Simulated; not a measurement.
# How long does PBE0 take for NaAlSiH4?

NaAlSiH4 has 7 atoms, and is taken here as neutral and with spin multiplicity 1. A geometry optimisation at the PBE0-D4/def2-TZVP level (130 basis functions) finished in 2.1 min, on 2 threads of an Arm Neoverse V2. Every run below took under five minutes.

Neighbour distances at the start include: Al–Si 2.37 Å, Na–Si 3.05 Å, Si–H 1.53 Å, Al–H 1.62 Å. Geometry optimisation, computed with an electronic-structure code. Settings: def2-TZVP (130 functions). PBE0-D4 took 2.1 min on 2 threads of an Arm Neoverse V2. Result: energy −696.26838 hartree, dipole 6.33 D.

Neighbour distances at the start include: Al–Si 2.35 Å, Na–Si 2.81 Å, Si–H 1.49 Å, Al–H 1.60 Å. Geometry optimisation, run with an electronic-structure code. Settings: def2-SVP (71 functions). PBE-D4 took 20 s on 2 threads of an Arm Neoverse V2. Result: energy −695.87040 hartree, dipole 7.34 D.

The PBE0-D4/def2-TZVP run was launched with `dft run in.yaml --threads 2 --pin off --events-out ev --progress --plain --max-ram 4352MiB`.

Times are wall-clock times, each measured once on a host shared with other jobs, which makes it rough. The times of the program are those of a development build of December 2026. Unless noted, its times include a search for a lower state from other starts. The results hold for the settings shown, and need not be converged.
